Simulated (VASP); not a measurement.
# What PBEsol and HSE06 cost for CaMg7O8

The system is a periodic cell of composition CaMg7O8. A run at the HSE06 level (64 atoms, 1×1×1 k mesh) needed 4.6 min in VASP, on one NVIDIA H100 GPU and 1 MPI rank on an AMD EPYC 7R13 (Zen 3). Every run below took under ten minutes.

Cell: 64 atoms, space group P1, edges of 8.600 Å, angles of 90°, 9.94 Å³ per atom. Single points with forces and stress, computed with VASP 6.6.1. Settings: plane waves to 520 eV with PAW (Ca_sv, Mg, O); no spin polarisation.

| Method | k mesh | Gap (eV) | Pressure (GPa) | Largest force (eV/Å) | Wall time | Hardware | Notes |
| --- | --- | --- | --- | --- | --- | --- | --- |
| PBEsol | 1×1×1 shifted | 6.69 | −0.3 | 0.069 | 7.4 min | 1 MPI rank, AMD EPYC 7R13 (Zen 3) |  |
| HSE06 | 1×1×1 | 6.09 | −0.7 | 0.225 | 4.6 min | 1 × NVIDIA H100 + 1 MPI rank, AMD EPYC 7R13 (Zen 3) | PRECFOCK = Fast; also fields on a grid |

No cost ratio is given, since the runs differ in hardware and settings. The time of HSE06 includes a first step with PBE, which took 68 s. A busy host probably lengthened the run of HSE06.

Each step of the HSE06 run was launched with `mpirun -np 1 vasp_gam > vasp.out`.

Each time is the wall time of a single run on a host shared with other jobs, which makes it rough. Other jobs may have used the GPU too. Gaps are read on the k mesh, which can miss the band edges. The 1×1×1 mesh is coarse, and a denser one would cost more. The results hold for the settings shown, and need not be converged.
